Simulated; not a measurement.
How long does CCSD(T) take for C3H7BSi?

C3H7BSi (SMILES C=CB1C[SiH2]1) has 12 atoms, and is taken here as neutral and with spin multiplicity 1. A run at the CCSD(T)/def2-TZVPP level (264 basis functions) needed 2.4 min, on 4 threads of an Arm Neoverse V2.

Neighbour distances include: Si–C 1.97 Å, B–Si 1.93 Å, C–C 1.34 Å, B–C 1.51 to 1.53 Å. Single points, computed with an electronic-structure code. Each run used 4 threads of an Arm Neoverse V2.

Method     Basis                       Energy (hartree)  Correlation energy (hartree)  HOMO–LUMO gap (eV)  Dipole (D)  Wall time  Notes
PBE-D4     def2-TZVPP (264 functions)  −432.50296        –                             2.67                0.68        2.7 s      also forces
r²SCAN-D4  def2-TZVPP (264 functions)  −432.73433        –                             3.03                0.71        5.0 s      also forces
B3LYP-D4   def2-TZVPP (264 functions)  −432.89827        –                             4.26                0.65        4.7 s      also forces
PBE0-D4    def2-TZVPP (264 functions)  −432.55186        –                             4.61                –           2.9 s
ωB97X-V    def2-TZVPP (264 functions)  −432.76142        –                             9.00                –           8.0 s
B2PLYP     def2-TZVPP (264 functions)  −432.58914        –                             –                   –           6.0 s      9 frozen orbitals
MP2        def2-QZVPP (508 functions)  −432.04020        −0.75545                      –                   –           26 s       9 frozen orbitals
CCSD(T)    def2-TZVPP (264 functions)  −432.06615        −0.79645                      –                   –           2.4 min    9 frozen orbitals

With matching settings and hardware, r²SCAN-D4/def2-TZVPP took about 1.8 times as long as PBE-D4/def2-TZVPP, and B3LYP-D4/def2-TZVPP about 1.7 times. No ratio to PBE-D4/def2-TZVPP is drawn for the other higher levels, since the runs differ in settings.

The CCSD(T)/def2-TZVPP run was launched with:
    dft run in.yaml --threads 4 --pin off --events-out ev --progress --plain --max-ram 10444MiB

Times are wall-clock times, each measured once on a shared host, where other jobs can slow it. The program was a development build of December 2026, and later builds may differ in speed. Unless noted, its times include a search for a lower state from other starts. The results hold for the settings shown, and need not be converged.
